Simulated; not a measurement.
# CH3F3SSi: results and run times by method

CH3F3SSi (SMILES FC(F)(F)S[SiH3]) has 9 atoms, and is taken here as neutral and with spin multiplicity 3, which need not be its ground state. A run at the r²SCANh-D3(BJ)-ATM/cc-pVDZ level (107 basis functions) finished in 12 s, on 4 threads of an Intel Xeon at 2.6 GHz. Every run below took under a minute.

Neighbour distances: Si–S 2.15 Å, C–S 1.81 Å, C–F 1.33 to 1.34 Å, Si–H 1.48 Å. Single points, run with an electronic-structure code. Each one ran with 4 threads of an Intel Xeon at 2.6 GHz.
- revPBE (def2-TZVPD, 273 functions; restricted open-shell): 14 s; energy −1026.87680 hartree
- r²SCANh-D3(BJ)-ATM (cc-pVDZ, 107 functions; unrestricted; density fitting; also forces): 12 s; energy −1026.73130 hartree, dipole 1.11 D

No ratio is drawn from the two times, since the runs differ in settings.

The r²SCANh-D3(BJ)-ATM/cc-pVDZ run was launched with `dft run in.yaml --threads 4 --pin off --events-out ev --progress --plain --max-ram 10444MiB`.

Each time is the wall time of a single run on a host shared with other jobs, which makes it rough. The program was a development build of December 2026, and later builds may differ in speed. Unless noted, its times include a search for a lower state from other starts. The results hold for the settings shown, and need not be converged.
